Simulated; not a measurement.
# CsSnI3 at 5 levels of theory: results, times and hardware

The system is a crystal of composition CsSnI3. A run at the HSE06 level (20 atoms, 2×2×2 k mesh) needed 3.1 min, on 16 threads of an Intel Xeon Platinum 8259CL (Cascade Lake). Every run below took under ten minutes.

Cell: 20 atoms, space group Pnma, edges of 8.650, 12.380 and 8.710 Å, angles of 90°, 46.64 Å³ per atom. Single points, computed with an electronic-structure code. Settings: no spin polarisation. Each run used 16 threads of an Intel Xeon Platinum 8259CL (Cascade Lake).
- PBEsol (plane waves to 420 eV with PAW; 2×2×2 mesh): 6.9 s; gap 0.63 eV
- r²SCAN (plane waves to 500 eV with PAW; 4×2×4 mesh; also fields on a grid): 30 s; gap 0.82 eV
- HSE06 (plane waves to 420 eV with PAW; 2×2×2 mesh; also fields on a grid): 3.1 min; gap 1.06 eV
- PBE0 (plane waves to 420 eV with PAW; 2×2×2 mesh): 2.8 min; gap 1.65 eV

At the same numerical settings on the same kind of machine, PBE0 took about 25 times as long as PBEsol. No ratio to PBEsol is drawn for r²SCAN or HSE06, since the runs differ in settings. The gap is 0.43 eV wider with HSE06 than with PBEsol.

Starting cell: 20 atoms, space group Pnma, edges of 10.350, 4.763 and 17.684 Å, angles of 90°, 43.59 Å³ per atom. Relaxations of cell and atoms, computed with an electronic-structure code. Settings: a 4×6×2 k mesh; no spin polarisation. Each run used 6 threads of an Intel Xeon 6975P-C (Granite Rapids).
- PBE (plane waves to 420 eV with PAW (an earlier set)): 4.9 min; relaxed volume 47.27 Å³/atom, gap 2.09 eV
- r²SCAN (plane waves to 500 eV with PAW (an earlier set)): 6.6 min; relaxed volume 45.46 Å³/atom, gap 2.36 eV

No cost ratio is given, since the runs differ in settings.

The HSE06 run was launched with `dft run input.yaml --threads 16 --pin off --max-ram 49152MiB --backend cpu --events-out ev --progress --plain --runs-dir out`.

Times are wall-clock times, each measured once on a shared host, where other jobs can slow it. The program was a development build of December 2026, and later builds may differ in speed. Gaps are read on the k mesh, which can miss the band edges. Results belong to these settings; their convergence is not shown here.
